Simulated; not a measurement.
# Timings for Si2NH5: PBE, B3LYP and more

Si2NH5 has 8 atoms, and is taken here as neutral and with spin multiplicity 1. A run at the B3LYP-D4/def2-TZVPP level (185 basis functions) finished in 3.0 s, on 2 threads of an Arm Neoverse V2. Every run below took under a minute.

Neighbour distances: Si–N 1.73 Å, Si–H 1.49 to 1.50 Å, N–H 1.01 Å. Single points, computed with an electronic-structure code. Settings: def2-TZVPP (185 functions). Each run used 2 threads of an Arm Neoverse V2.

| Method | Energy (hartree) | HOMO–LUMO gap (eV) | Wall time |
| --- | --- | --- | --- |
| PBE-D4 | −636.36399 | – | 2.1 s |
| r²SCAN-D4 | −636.63980 | – | 4.5 s |
| B3LYP-D4 | −636.78117 | – | 3.0 s |
| PBE0-D4 | −636.40947 | 2.18 | 3.1 s |
| ωB97M-V | −636.63073 | – | 10 s |

With matching settings and hardware, r²SCAN-D4 took about 2.1 times as long as PBE-D4, and ωB97M-V about 4.7 times.

The B3LYP-D4 run was launched with `dft run in.yaml --threads 2 --pin off --events-out ev --progress --plain --max-ram 4352MiB`.

Times are wall-clock times, each measured once on a shared host, where other jobs can slow it. The program was a development build of December 2026, and later builds may differ in speed. Unless noted, its times include a search for a lower state from other starts. The results hold for the settings shown, and need not be converged.
